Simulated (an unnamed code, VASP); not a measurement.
# MgAg2GeS4 at 2 levels of theory: results, times and hardware

The system is a crystal of composition MgAg2GeS4. A relaxation of cell and atoms at the r²SCAN+rVV10 level (8 atoms, 6×6×6 k mesh) needed 5.8 min in the unnamed code, on 4 threads of an Intel Xeon at 2.5 GHz (Skylake/Cascade Lake).

Starting cell: 8 atoms, space group I-4, edges of 6.767 Å, angles of 130.7°, 130.7° and 72.3°, 21.77 Å³ per atom. Relaxation of cell and atoms, run with the unnamed code. Settings: plane waves to 500 eV with PAW; a 6×6×6 k mesh; no spin polarisation. r²SCAN+rVV10 took 5.8 min on 4 threads of an Intel Xeon at 2.5 GHz (Skylake/Cascade Lake). Result: relaxed volume 22.05 Å³/atom, gap 1.72 eV.

The cell is the same as at the start above. Single point with forces and stress, run with VASP 6.6.1. Settings: plane waves to 600 eV with PAW (Ag, Ge_d, Mg, S); a 6×6×6 k mesh; no spin polarisation; PBEsol. Result: gap 1.14 eV, pressure −0.1 GPa, largest force 0.024 eV/Å.

The r²SCAN+rVV10 run was launched with `dft run input.yaml --threads 4 --pin off --max-ram 4608MiB --backend cpu --events-out ev --progress --plain --runs-dir out`.

Each time is the wall time of a single run on a shared host, where other jobs can slow it. The unnamed code was a development build of December 2026, and later builds may differ in speed. Gaps are read on the k mesh, which can miss the band edges. The results hold for the settings shown, and need not be converged.
